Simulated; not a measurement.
# Timings for SnH2Se2F2: B2PLYP and r²SCANh

SnH2Se2F2 has 7 atoms, and is taken here with a charge of +1 and with spin multiplicity 2. A run at the r²SCANh-D3(BJ)-ATM/x2c-TZVPPall level (246 basis functions) needed 24 s, on 4 threads of an Intel Xeon 6975P-C (Granite Rapids).

Neighbour distances: Sn–Se 2.49 Å, Sn–F 1.91 Å, Se–H 1.47 Å. Single points with forces, computed with an electronic-structure code. Settings: unrestricted. Each run used 4 threads of an Intel Xeon 6975P-C (Granite Rapids).
- r²SCANh-D3(BJ)-ATM (x2c-TZVPPall, 246 functions; no search from other starts): 24 s; energy −11237.22394 hartree
- B2PLYP (STO-3G, 75 functions; 38 frozen orbitals): 9.5 s; energy −10911.56272 hartree

No ratio is drawn from the two times, since the runs differ in settings.

The r²SCANh-D3(BJ)-ATM/x2c-TZVPPall run was launched with `dft run in.yaml --threads 4 --pin off --events-out ev --progress --plain --max-ram 11315MiB`.

Times are wall-clock times, each measured once on a host shared with other jobs, which makes it rough. The times of the program are those of a development build of December 2026. Unless noted, its times include a search for a lower state from other starts. The results hold for the settings shown, and need not be converged.
